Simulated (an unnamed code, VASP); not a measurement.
# How long does HSE06 take for Lu2CdS4?

The system is a crystal of composition Lu2CdS4. A run at the HSE06 level (14 atoms, 4×4×4 k mesh) finished in 4.8 min in the unnamed code, on 4 threads of an AMD EPYC 9R45 (Zen 5).

Cell: 14 atoms, space group Fd-3m, edges of 7.821 Å, angles of 60°, 24.17 Å³ per atom. Single points with forces, stress, DOS, Bader charges, populations and fields on a grid, run with the unnamed code. Settings: no spin polarisation. Each one ran with 4 threads of an AMD EPYC 9R45 (Zen 5).
- r²SCAN (plane waves to 500 eV with PAW (an earlier set); 6×6×6 mesh; also bands on a path): 39 s; gap 1.56 eV, pressure 0.0 GPa, largest force 0.001 eV/Å
- HSE06 (plane waves to 420 eV with PAW (an earlier set); 4×4×4 mesh; also bands on a path): 4.8 min; gap 2.14 eV, pressure 0.8 GPa, largest force 0.048 eV/Å
- PBE0 (plane waves to 420 eV with PAW (an earlier set); 4×4×4 mesh): 1.9 min; gap 2.82 eV, pressure 0.7 GPa, largest force 0.058 eV/Å

No ratio to r²SCAN is drawn for HSE06 or PBE0, since the runs differ in settings.

Starting cell: 14 atoms, space group Fd-3m, edges of 7.739 Å, angles of 60°, 23.41 Å³ per atom. Relaxation of cell and atoms, run with the unnamed code. Settings: plane waves to 500 eV with PAW (an earlier set); a 4×4×4 k mesh; no spin polarisation. r²SCAN took 28 s on 4 threads of an AMD EPYC 9R45 (Zen 5). Result: relaxed volume 24.17 Å³/atom, gap 1.56 eV.

Another cell: 14 atoms, space group Fd-3m, edges of 7.748 Å, angles of 60°, 23.50 Å³ per atom. Single point with forces and stress, run with VASP 6.6.1. Settings: plane waves to 520 eV with PAW (Cd, Lu, S); a 4×4×4 k mesh; no spin polarisation. PBEsol result: gap 0.94 eV, pressure 0.3 GPa.

The HSE06 run was launched with `dft run input.yaml --threads 4 --pin off --max-ram 10240MiB --backend cpu --events-out ev --progress --plain --runs-dir out`.

Each time is the wall time of a single run on a shared host, where other jobs can slow it. The times of the unnamed code are those of a development build of December 2026. Gaps are read on the k mesh, which can miss the band edges. The results hold for the settings shown, and need not be converged.
